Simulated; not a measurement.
C6H9BS: results and run times by method

C6H9BS (SMILES BC1=C(S)CCC=C1) has 17 atoms, and is taken here as neutral and with spin multiplicity 1. A run at the CCSD(T)/def2-SVP level (161 basis functions) finished in 1.8 min, on 2 threads of an Arm Neoverse V2.

Neighbour distances include: C–S 1.76 Å, C–C 1.35 to 1.53 Å, B–C 1.53 Å, S–H 1.36 Å. Single points, run with an electronic-structure code. Hardware for each run: 2 threads of an Arm Neoverse V2.

Method   Basis                       Energy (hartree)  Correlation energy (hartree)  Wall time  Notes
MP2      def2-TZVPP (385 functions)  −655.96555        −1.25074                      35 s       12 frozen orbitals
CCSD(T)  def2-SVP (161 functions)    −655.43982        −1.13969                      1.8 min    12 frozen orbitals

No ratio is drawn from the two times, since the runs differ in settings.

Another geometry was used too. Neighbour distances include: C–S 1.75 Å, C–C 1.33 to 1.53 Å, B–C 1.54 Å, S–H 1.34 Å. Single point, computed with an electronic-structure code. Settings: def2-SVP (161 functions); no search from other starts. r²SCAN-D4 took 6.0 s on 2 threads of an Arm Neoverse V2. Result: energy −656.55150 hartree, HOMO–LUMO gap 2.60 eV.

The CCSD(T)/def2-SVP run was launched with:
    dft run input.yaml --threads 2 --pin off --max-ram 5220MiB --events-out events.jsonl --progress --plain --runs-dir runs

Each time is the wall time of a single run on a host shared with other jobs, which makes it rough. The times of the program are those of a development build of December 2026. Unless noted, its times include a search for a lower state from other starts. Results belong to these settings; their convergence is not shown here.
